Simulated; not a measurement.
SiNH3OBrCl at 11 levels of theory: results, times and hardware

SiNH3OBrCl (SMILES N[Si](O)(Cl)Br) has 8 atoms, and is taken here as neutral and with spin multiplicity 1. A run at the CCSD(T)/def2-TZVPP level (236 basis functions) finished in 3.1 s, on one NVIDIA H100 GPU and 2 threads of an AMD EPYC 7R13 (Zen 3).

Neighbour distances include: Si–Br 2.21 Å, Si–Cl 2.04 Å, Si–O 1.63 Å, Si–N 1.69 Å. Single points, computed with an electronic-structure code.

Method     Basis                       Energy (hartree)  Correlation energy (hartree)  HOMO–LUMO gap (eV)  Dipole (D)  Wall time  Hardware                                            Notes
BLYP-D4    def2-TZVPP (236 functions)  −3455.91689       –                             5.83                –           3.2 s      2 threads, AMD EPYC 7R13 (Zen 3)
revPBE-D4  def2-TZVPP (236 functions)  −3455.52034       –                             5.99                –           2.9 s      2 threads, AMD EPYC 7R13 (Zen 3)
B97M-V     def2-TZVPP (236 functions)  −3455.22796       –                             6.73                –           12 s       2 threads, AMD EPYC 7R13 (Zen 3)
r²SCAN-D4  def2-TZVPP (236 functions)  −3455.78306       –                             6.81                2.96        7.0 s      2 threads, AMD EPYC 7R13 (Zen 3)                    also forces
HSE06-D4   def2-TZVPP (236 functions)  −3455.19339       –                             7.52                –           6.0 s      2 threads, AMD EPYC 7R13 (Zen 3)
PBE0-D4    def2-TZVPP (236 functions)  −3455.20948       –                             8.30                –           5.5 s      2 threads, AMD EPYC 7R13 (Zen 3)
ωB97X-V    def2-TZVPP (236 functions)  −3455.52194       –                             12.71               –           12 s       2 threads, AMD EPYC 7R13 (Zen 3)
B2PLYP     def2-TZVPP (236 functions)  −3455.19377       –                             –                   –           9.0 s      2 threads, AMD EPYC 7R13 (Zen 3)                    21 frozen orbitals
MP2        def2-QZVPP (433 functions)  −3453.69193       −1.41505                      –                   –           3.8 s      1 × NVIDIA H100 + 2 threads, AMD EPYC 7R13 (Zen 3)  21 frozen orbitals
RPA@PBE    def2-TZVPP (236 functions)  −3453.73112       −1.59549                      –                   –           6.5 s      2 threads, AMD EPYC 7R13 (Zen 3)                    21 frozen orbitals
CCSD(T)    def2-TZVPP (236 functions)  −3453.30055       −1.10160                      –                   –           3.1 s      1 × NVIDIA H100 + 2 threads, AMD EPYC 7R13 (Zen 3)  21 frozen orbitals

With matching settings and hardware, PBE0-D4/def2-TZVPP took about 1.7 times as long as BLYP-D4/def2-TZVPP, B2PLYP/def2-TZVPP about 2.8 times and RPA@PBE/def2-TZVPP about 2.1 times. No ratio to BLYP-D4/def2-TZVPP is drawn for r²SCAN-D4/def2-TZVPP, MP2/def2-QZVPP or CCSD(T)/def2-TZVPP, since the runs differ in hardware or settings.

The CCSD(T)/def2-TZVPP run was launched with:
    dft run in.yaml --threads 2 --pin off --events-out ev --progress --plain --max-ram 22528MiB --backend cuda --devices 0, --max-vram 18GiB

Times are wall-clock times, each measured once on a host shared with other jobs, which makes it rough. Other jobs may have used the GPU too. The program was a development build of December 2026, and later builds may differ in speed. Unless noted, its times include a search for a lower state from other starts. Results belong to these settings; their convergence is not shown here.
